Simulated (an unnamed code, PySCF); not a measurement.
# Timings for C3H10FNSi2: r²SCAN, CCSD(T) and more

C3H10FNSi2 (SMILES FC[SiH]1CC[SiH2]N1) has 17 atoms, and is taken here as neutral and with spin multiplicity 1. A run at the CCSD(T)/def2-SVP level (156 basis functions) finished in 51 s in the unnamed code, on 2 threads of an Intel Xeon at 2.7 GHz.

Neighbour distances include: Si–N 1.75 Å, Si–C 1.90 to 1.91 Å, C–F 1.40 Å, C–C 1.56 Å. Single points, run with the unnamed code. Each run used 2 threads of an Intel Xeon at 2.7 GHz.
- MP2 (def2-TZVPP, 379 functions; 15 frozen orbitals): 19 s; energy −852.58776 hartree, correlation energy −1.21258 hartree
- CCSD(T) (def2-SVP, 156 functions; 15 frozen orbitals): 51 s; energy −851.90784 hartree, correlation energy −1.06556 hartree

No ratio is drawn from the two times, since the runs differ in settings.

Another geometry was used too. Neighbour distances include: Si–N 1.73 to 1.74 Å, Si–C 1.90 to 1.91 Å, C–F 1.38 Å, C–C 1.53 Å. NMR calculation with field gradients, run with PySCF 2.14.0 (with in-house routines). Settings: pcSseg-1 (183 functions); density fitting; PBE0. Result: mean C shielding 154.3 ppm, mean H shielding 28.82 ppm, HOMO–LUMO gap 7.73 eV.

Neighbour distances include: Si–N 1.73 to 1.74 Å, Si–C 1.90 to 1.91 Å, C–F 1.38 Å, C–C 1.53 Å. Single point, run with the unnamed code. Settings: def2-SVP (156 functions); no search from other starts. r²SCAN-D4 took 5.7 s on 2 threads of an Intel Xeon at 2.7 GHz. Result: energy −853.37721 hartree.

The CCSD(T)/def2-SVP run was launched with `dft run input.yaml --threads 2 --pin off --max-ram 5220MiB --events-out events.jsonl --progress --plain --runs-dir runs`.

Times are wall-clock times, each measured once on a shared host, where other jobs can slow it. The unnamed code was a development build of December 2026, and later builds may differ in speed. Unless noted, its times include a search for a lower state from other starts. The results hold for the settings shown, and need not be converged.
